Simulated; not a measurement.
# The cost of calculations on C2H6O2S2W

C2H6O2S2W has 13 atoms, and is taken here with a charge of −1 and with spin multiplicity 2. A run at the PBE0-D4/def2-TZVPD level (343 basis functions) took 8.0 s, on one NVIDIA H100 GPU and 2 threads of an AMD EPYC 7R13 (Zen 3).

Neighbour distances: W–S 2.34 Å, W–O 1.72 Å, C–S 1.84 Å, C–H 1.10 Å. Single points, computed with an electronic-structure code. Settings: def2-TZVPD (343 functions); unrestricted; no search from other starts; core potential. Each one ran with one NVIDIA H100 GPU and 2 threads of an AMD EPYC 7R13 (Zen 3).
- PBE-D4 (started from an earlier run): 9.0 s; energy −1093.56590 hartree
- LC-ωPBE (started from an earlier run): 10 s; energy −1093.73566 hartree
- PBE0-D4: 8.0 s; energy −1093.56359 hartree

No ratio to PBE-D4 is drawn for LC-ωPBE or PBE0-D4, because of different settings or a start from an earlier run. The highest filled level lies above zero in at least one run, where the extra charge is then held only by the finite basis.

The starting geometry is the same as above. Geometry optimisation, run with an electronic-structure code. Settings: def2-SVPD (223 functions); unrestricted; no search from other starts; core potential. r²SCAN-D4 took 1.9 min on one NVIDIA H100 GPU and 2 threads of an AMD EPYC 7R13 (Zen 3). Result: energy −1093.45830 hartree.

The highest filled level lies above zero in at least one run, where the extra charge is then held only by the finite basis.

The PBE0-D4/def2-TZVPD run was launched with `dft run in.yaml --threads 2 --pin off --events-out ev --progress --plain --max-ram 32768MiB --backend cuda --devices 0, --max-vram 18GiB`.

Times are wall-clock times, each measured once on a host shared with other jobs, which makes it rough. Other jobs may have used the GPU too. The times of the program are those of a development build of December 2026. The results hold for the settings shown, and need not be converged.
